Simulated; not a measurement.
# SiPSO: results and run times by method

SiPSO (SMILES [O-][Si]1=PS1) has 4 atoms, and is taken here with a charge of −1 and with spin multiplicity 3, which need not be its ground state. A run at the PBE0/def2-TZVPD level (172 basis functions) took 32 s, on 1 thread of an Intel Xeon at 2.5 GHz (Skylake/Cascade Lake).

Neighbour distances: P–S 2.41 Å, Si–S 2.12 Å, Si–P 2.09 Å, Si–O 1.56 Å. Single point, run with an electronic-structure code. Settings: def2-TZVPD (172 functions); unrestricted. PBE0 took 32 s on 1 thread of an Intel Xeon at 2.5 GHz (Skylake/Cascade Lake). Result: energy −1103.91661 hartree.

Another geometry was used too. Neighbour distances: P–S 2.27 Å, Si–S 2.17 Å, Si–P 2.11 Å, Si–O 1.52 Å. Single point, computed with an electronic-structure code. Settings: def2-SVPD (98 functions); unrestricted; no search from other starts. r²SCAN-D4 took 19 s on 1 thread of an Intel Xeon at 2.5 GHz (Skylake/Cascade Lake). Result: energy −1103.81455 hartree.

A busy host probably lengthened the run of r²SCAN-D4.

The PBE0/def2-TZVPD run was launched with `dft run input.yaml --threads 1 --pin off --max-ram 2610MiB --events-out events.jsonl --progress --plain --runs-dir runs`.

Times are wall-clock times, each measured once on a host shared with other jobs, which makes it rough. The program was a development build of December 2026, and later builds may differ in speed. Unless noted, its times include a search for a lower state from other starts. Results belong to these settings; their convergence is not shown here.
